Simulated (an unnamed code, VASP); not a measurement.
# What r²SCAN cost for Zr6

The system is an interface cell of composition Zr6. A relaxation of the atoms and part of the cell at the r²SCAN level (6 atoms, 18×18×5 k mesh) took 62 s in the unnamed code, on 4 threads of an Intel Xeon 6975P-C (Granite Rapids).

Starting cell: 6 atoms, edges of 3.236, 3.236 and 15.550 Å, angles of 90°, 90° and 120°. Relaxation of the atoms and part of the cell, computed with the unnamed code. Further output: fields on a grid. Settings: plane waves to 500 eV with PAW (an earlier set); an 18×18×5 k mesh; no spin polarisation. r²SCAN took 62 s on 4 threads of an Intel Xeon 6975P-C (Granite Rapids). Result: no gap.

Another structure of this composition: 6 atoms, edges of 3.231, 3.231 and 15.580 Å, angles of 90°, 90° and 120°. Single point with forces and stress, computed with VASP 6.6.1. Settings: plane waves to 400 eV with PAW (Zr_sv); an 18×18×5 k mesh; no spin polarisation; PBE. Result: no gap.

The r²SCAN run was launched with `dft run input.yaml --threads 4 --pin off --max-ram 10240MiB --backend cpu --events-out ev --progress --plain --runs-dir out`.

Each time is the wall time of a single run on a host shared with other jobs, which makes it rough. The unnamed code was a development build of December 2026, and later builds may differ in speed. The results hold for the settings shown, and need not be converged.
